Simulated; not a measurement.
How long does HSE06 take for Al48HO71?

The system is a supercell of composition Al48HO71 with a charge of −1 per cell. A run at the HSE06 level (120 atoms, 1×1×1 shifted k mesh) needed 23 s, on one NVIDIA GB200 GPU and 8 threads of an Arm Neoverse V2. Every run below took under a minute.

Cell: 120 atoms, edges of 9.548, 9.548 and 13.014 Å, angles of 90°, 90° and 120°, 8.56 Å³ per atom. Single point with forces, populations and analysis of states, run with an electronic-structure code. Settings: plane waves to 420 eV with PAW; a 1×1×1 shifted k mesh; no spin polarisation; symmetry off. HSE06 took 23 s on one NVIDIA GB200 GPU and 8 threads of an Arm Neoverse V2. Result: gap 2.97 eV, largest force 0.319 eV/Å.

Starting cell: 120 atoms, edges of 9.548, 9.548 and 13.014 Å, angles of 90°, 90° and 120°, 8.56 Å³ per atom. Its atoms' positions may differ from those above. Relaxation of the atoms, computed with an electronic-structure code. Further output: populations. Settings: plane waves to 420 eV with PAW; a 1×1×1 shifted k mesh; no spin polarisation; symmetry off. PBEsol took 9.3 s on one NVIDIA GB200 GPU and 8 threads of an Arm Neoverse V2. Result: gap 1.76 eV.

The HSE06 run was launched with:
    dft run in.yaml --threads 8 --pin off --max-ram 118750MiB --runs-dir r --events-out ev --progress --plain --backend cuda --devices 0, --max-vram 170GiB

Each time is the wall time of a single run on a shared host, where other jobs can slow it. Other jobs may have used the GPU too. The times of the program are those of a development build of December 2026. Gaps lie between the cell's highest filled and lowest empty level on the k mesh. The 1×1×1 mesh is coarse, and a denser one would cost more. Results belong to these settings; their convergence is not shown here.
